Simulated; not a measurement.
How long does r²SCAN take for NaCu2?

The system is a crystal of composition NaCu2. A relaxation of cell and atoms at the r²SCAN level (6 atoms, 4×4×4 k mesh) needed 21 s, on 1 thread of an AMD EPYC 9R45 (Zen 5).

Starting cell: 6 atoms, space group Fd-3m, edges of 5.378 Å, angles of 60°, 18.33 Å³ per atom. Relaxation of cell and atoms, run with an electronic-structure code. Settings: plane waves to 500 eV with PAW; a 4×4×4 k mesh; no spin polarisation. r²SCAN took 21 s on 1 thread of an AMD EPYC 9R45 (Zen 5). Result: relaxed volume 15.27 Å³/atom, no gap.

Starting cell: 6 atoms, space group Fd-3m, edges of 5.333 Å, angles of 60°, 17.87 Å³ per atom. Relaxation of cell and atoms, computed with an electronic-structure code. Settings: plane waves to 420 eV with PAW; an 8×8×8 k mesh; no spin polarisation. PBEsol took 48 s on 1 thread of an Arm Neoverse V2. Result: relaxed volume 15.01 Å³/atom, no gap.

The r²SCAN run was launched with:
    dft run input.yaml --threads 1 --pin off --max-ram 2560MiB --backend cpu --events-out ev --progress --plain --runs-dir out

Each time is the wall time of a single run on a shared host, where other jobs can slow it. The times of the program are those of a development build of December 2026. Results belong to these settings; their convergence is not shown here.
